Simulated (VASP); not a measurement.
# What RPBE and r²SCAN cost for BeAsSe2

The system is a periodic cell of composition BeAsSe2. A run at the r²SCAN level (8 atoms, 4×4×4 shifted k mesh) finished in 6.6 min in VASP, with 1 MPI rank on an AMD EPYC (Zen 5). Every run below took under ten minutes.

Cell: 8 atoms, edges of 5.328, 6.442 and 5.327 Å, angles of 69.4°, 89.6° and 114.5°, 19.16 Å³ per atom. Single points with forces, stress and fields on a grid, computed with VASP 6.6.1. Settings: plane waves to 520 eV with PAW (As, Be, Se); a 4×4×4 shifted k mesh; no spin polarisation. Each one ran with 1 MPI rank on an AMD EPYC (Zen 5).
- RPBE: 1.8 min; no gap, pressure 10.7 GPa, largest force 3.728 eV/Å
- r²SCAN: 6.6 min; no gap, pressure 7.7 GPa, largest force 3.420 eV/Å

No cost ratio is given, since the runs differ in settings. The forces show that the atoms are well away from equilibrium. The time of r²SCAN includes a first step with PBE, which took 64 s.

Each step of the r²SCAN run was launched with `mpirun -np 1 vasp_std > vasp.out`.

Each time is the wall time of a single run on a shared host, where other jobs can slow it. The results hold for the settings shown, and need not be converged.
